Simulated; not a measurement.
# Timings for CH2AlFS: r²SCAN, CCSD(T) and more

CH2AlFS (SMILES [F][Al]1[CH2][S]1) has 6 atoms, and is taken here as neutral and with spin multiplicity 1. A run at the CCSD(T)/def2-TZVP level (148 basis functions) needed 51 s, on 1 thread of an Intel Xeon at 2.5 GHz (Skylake/Cascade Lake). Every run below took under a minute.

Neighbour distances include: Al–S 2.11 Å, C–S 1.99 Å, Al–F 1.65 Å, Al–C 1.90 Å. Single points, computed with an electronic-structure code. Each one ran with 1 thread of an Intel Xeon at 2.5 GHz (Skylake/Cascade Lake).

| Method | Basis | Energy (hartree) | Correlation energy (hartree) | HOMO–LUMO gap (eV) | Dipole (D) | Wall time | Notes |
| --- | --- | --- | --- | --- | --- | --- | --- |
| PBE0 | def2-TZVPD (184 functions) | −779.52998 | – | 5.48 | 1.52 | 17 s | also forces |
| CCSD(T) | def2-TZVP (148 functions) | −778.77324 | −0.70633 | – | – | 51 s | 12 frozen orbitals |

No ratio is drawn from the two times, since the runs differ in settings.

Another geometry was used too. Neighbour distances include: Al–S 2.15 Å, C–S 2.02 Å, Al–F 1.64 Å, Al–C 1.95 Å. Single point, computed with an electronic-structure code. Settings: def2-SVP (74 functions); no search from other starts. r²SCAN-D4 took 5.4 s on 1 thread of an Intel Xeon at 2.5 GHz (Skylake/Cascade Lake). Result: energy −779.41122 hartree.

A busy host probably lengthened the run of r²SCAN-D4.

The CCSD(T)/def2-TZVP run was launched with `dft run input.yaml --threads 1 --pin off --max-ram 2610MiB --events-out events.jsonl --progress --plain --runs-dir runs`.

Each time is the wall time of a single run on a host shared with other jobs, which makes it rough. The program was a development build of December 2026, and later builds may differ in speed. Unless noted, its times include a search for a lower state from other starts. Results belong to these settings; their convergence is not shown here.
